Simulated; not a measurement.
# Timings for Ca3MgTe4: PBE and r²SCAN

The system is a crystal of composition Ca3MgTe4. A run at the r²SCAN level (8 atoms, 4×4×4 k mesh) finished in 18 s, on 2 threads of an Arm Neoverse V1.

Cell: 8 atoms, space group Pm-3m, edges of 6.291 Å, angles of 90°, 31.12 Å³ per atom. Single points with forces, stress and bands on a path, computed with an electronic-structure code. Settings: a 4×4×4 k mesh; no spin polarisation. Each one ran with 2 threads of an Arm Neoverse V1.
- PBE (plane waves to 420 eV with PAW): 8.7 s; gap 0.32 eV, pressure 0.3 GPa
- r²SCAN (plane waves to 500 eV with PAW): 18 s; gap 0.89 eV, pressure 0.0 GPa

No cost ratio is given, since the runs differ in settings.

The r²SCAN run was launched with `dft run input.yaml --threads 2 --pin off --max-ram 3686MiB --backend cpu --events-out ev --progress --plain --runs-dir out`.

Times are wall-clock times, each measured once on a shared host, where other jobs can slow it. The times of the program are those of a development build of December 2026. Gaps are read on the k mesh, which can miss the band edges. Results belong to these settings; their convergence is not shown here.
